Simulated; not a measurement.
# CH6FN2: results and run times by method

CH6FN2 (SMILES NC([NH3+])F) has 10 atoms, and is taken here with a charge of +1 and with spin multiplicity 3, which need not be its ground state. A run at the PBE0/def2-TZVPD level (205 basis functions) took 11 s, on 2 threads of an Arm Neoverse V1. Every run below took under a minute.

Neighbour distances: C–F 1.36 Å, C–N 1.38 to 1.56 Å, N–H 1.02 to 1.03 Å, C–H 1.10 Å. Single point, run with an electronic-structure code. Settings: def2-TZVPD (205 functions); unrestricted. PBE0 took 11 s on 2 threads of an Arm Neoverse V1. Result: energy −250.38020 hartree.

Another geometry was used too. Neighbour distances: C–F 1.36 Å, C–N 1.37 to 1.57 Å, N–H 1.01 to 1.03 Å, C–H 1.10 Å. Single point, computed with an electronic-structure code. Settings: def2-SVP (86 functions); unrestricted; no search from other starts. r²SCAN-D4 took 3.9 s on 2 threads of an Arm Neoverse V1. Result: energy −250.20834 hartree.

The PBE0/def2-TZVPD run was launched with `dft run input.yaml --threads 2 --pin off --max-ram 4350MiB --events-out events.jsonl --progress --plain --runs-dir runs`.

Times are wall-clock times, each measured once on a shared host, where other jobs can slow it. The times of the program are those of a development build of December 2026. Unless noted, its times include a search for a lower state from other starts. The results hold for the settings shown, and need not be converged.
